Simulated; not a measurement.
C2H3BO: results and run times by method

C2H3BO (SMILES C=C1BO1) has 7 atoms, and is taken here as neutral and with spin multiplicity 1. A run at the CCSD(T)/def2-TZVPP level (166 basis functions) needed 24 s, on 2 threads of an Arm Neoverse V2.

Neighbour distances include: C–O 1.44 Å, B–O 1.35 Å, C–C 1.31 Å, B–C 1.47 Å. Single points, run with an electronic-structure code. Settings: def2-TZVPP (166 functions). Each one ran with 2 threads of an Arm Neoverse V2.

Method     Energy (hartree)  Correlation energy (hartree)  HOMO–LUMO gap (eV)  Wall time  Notes
PBE-D4     −177.89564        –                             –                   1.2 s
r²SCAN-D4  −178.01205        –                             –                   2.7 s
B3LYP-D4   −178.12678        –                             –                   1.8 s
PBE0-D4    −177.90180        –                             6.10                1.6 s
ωB97M-V    −178.04627        –                             –                   5.5 s
CCSD(T)    −177.73923        −0.69158                      –                   24 s       4 frozen orbitals

At the same numerical settings on the same kind of machine, r²SCAN-D4 took about 2.3 times as long as PBE-D4, ωB97M-V about 4.6 times and CCSD(T) about 20 times.

The CCSD(T) run was launched with:
    dft run in.yaml --threads 2 --pin off --events-out ev --progress --plain --max-ram 4352MiB

Each time is the wall time of a single run on a shared host, where other jobs can slow it. The times of the program are those of a development build of December 2026. Unless noted, its times include a search for a lower state from other starts. Results belong to these settings; their convergence is not shown here.
